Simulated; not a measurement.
# AlSnH4OCl at 2 levels of theory: results, times and hardware

AlSnH4OCl has 8 atoms, and is taken here with a charge of +1 and with spin multiplicity 2. A run at the r²SCAN-D4/def2-SVP level (96 basis functions) needed 3.6 s, on 2 threads of an Intel Xeon Platinum 8259CL (Cascade Lake).

Neighbour distances include: Sn–Cl 2.46 Å, Al–Cl 2.26 Å, Al–O 1.62 Å, Al–H 1.61 to 1.65 Å. No bond of normal length joins AlSnH3OCl and H, which come within 1.66 Å. Single points, run with an electronic-structure code. Settings: unrestricted. Each one ran with 2 threads of an Intel Xeon Platinum 8259CL (Cascade Lake).
- r²SCAN-D4 (def2-SVP, 96 functions; no search from other starts; core potential): 3.6 s; energy −994.01126 hartree
- HF (STO-3G, 54 functions): 11 s; energy −6732.81486 hartree

No ratio is drawn from the two times, since the runs differ in settings. ⟨S²⟩ of the unrestricted determinant reaches 1.08, against 0.75 for a pure spin state.

The r²SCAN-D4/def2-SVP run was launched with `dft run input.yaml --threads 2 --pin off --max-ram 4350MiB --events-out events.jsonl --progress --plain --runs-dir runs`.

Each time is the wall time of a single run on a shared host, where other jobs can slow it. The program was a development build of December 2026, and later builds may differ in speed. Unless noted, its times include a search for a lower state from other starts. The results hold for the settings shown, and need not be converged.
